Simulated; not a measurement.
# Timings for C3H10SSi: PBE, CCSD(T) and more

C3H10SSi (SMILES CC[SiH2]SC) has 15 atoms, and is taken here as neutral and with spin multiplicity 1. A run at the CCSD(T)/def2-TZVPP level (317 basis functions) finished in 6.5 s, on one NVIDIA H100 GPU and 2 threads of an AMD EPYC 7R13 (Zen 3). Every run below took under ten seconds.

Neighbour distances include: Si–S 2.13 Å, C–S 1.82 Å, Si–C 1.87 Å, C–C 1.52 Å. Single points, run with an electronic-structure code. Hardware for each run: one NVIDIA H100 GPU and 2 threads of an AMD EPYC 7R13 (Zen 3).

| Method | Basis | Energy (hartree) | Correlation energy (hartree) | HOMO–LUMO gap (eV) | Dipole (D) | Wall time | Notes |
| --- | --- | --- | --- | --- | --- | --- | --- |
| PBE-D4 | def2-TZVPP (317 functions) | −807.63159 | – | 5.15 | 1.87 | 3.6 s | also forces |
| r²SCAN-D4 | def2-TZVPP (317 functions) | −807.99239 | – | 5.76 | 1.96 | 3.7 s | also forces |
| B3LYP-D4 | def2-TZVPP (317 functions) | −808.18927 | – | 6.76 | 1.87 | 2.5 s | also forces |
| PBE0-D4 | def2-TZVPP (317 functions) | −807.71954 | – | 7.25 | – | 2.3 s |  |
| ωB97X-V | def2-TZVPP (317 functions) | −807.98357 | – | 11.59 | – | 3.2 s |  |
| B2PLYP | def2-TZVPP (317 functions) | −807.75086 | – | – | – | 4.0 s | 13 frozen orbitals |
| MP2 | def2-QZVPP (611 functions) | −806.91202 | −0.89684 | – | – | 5.5 s | 13 frozen orbitals |
| CCSD(T) | def2-TZVPP (317 functions) | −806.93327 | −0.94410 | – | – | 6.5 s | 13 frozen orbitals |

No ratio to PBE-D4/def2-TZVPP is drawn for the higher levels, because of different settings or a GPU on a shared host.

The CCSD(T)/def2-TZVPP run was launched with `dft run in.yaml --threads 2 --pin off --events-out ev --progress --plain --max-ram 22528MiB --backend cuda --devices 0, --max-vram 18GiB`.

Times are wall-clock times, each measured once on a host shared with other jobs, which makes it rough. Other jobs may have used the GPU too. The program was a development build of December 2026, and later builds may differ in speed. Unless noted, its times include a search for a lower state from other starts. The results hold for the settings shown, and need not be converged.
